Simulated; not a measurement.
# Si64C63S: results and run times by method

The system is a supercell of composition Si64C63S with a charge of +1 per cell. A run at the HSE06 level (128 atoms, 1×1×1 shifted k mesh) needed 75 s, on one NVIDIA H100 GPU and 4 threads of an AMD EPYC 7R13 (Zen 3), building on an earlier run.

Cell: 128 atoms, edges of 12.388 Å, angles of 60°, 10.50 Å³ per atom. Single points with forces, computed with an electronic-structure code. Settings: spin-polarised; total moment held. Each run used one NVIDIA H100 GPU and 4 threads of an AMD EPYC 7R13 (Zen 3).
- PBE (plane waves to 420 eV with PAW (an earlier set); 2×2×2 shifted mesh; started from an earlier run; also populations, field gradients and analysis of states): 30 s; no gap, largest force 0.318 eV/Å, net moment 1.00 μB
- r²SCAN (plane waves to 500 eV with PAW (an earlier set); 2×2×2 shifted mesh): 16 s; no gap, largest force 0.430 eV/Å, net moment 1.00 μB
- HSE06 (plane waves to 420 eV with PAW (an earlier set); 1×1×1 shifted mesh; started from an earlier run; also populations, field gradients and analysis of states): 75 s; largest force 0.068 eV/Å

No ratio to PBE is drawn for r²SCAN or HSE06, since the runs differ in settings. At one k point in this cell, the results of HSE06 may be off.

Times are wall-clock times, each measured once on a host shared with other jobs, which makes it rough. Other jobs may have used the GPU too. The times of the program are those of a development build of December 2026. With spin, its times can include a search for a lower state. Results belong to these settings; their convergence is not shown here.
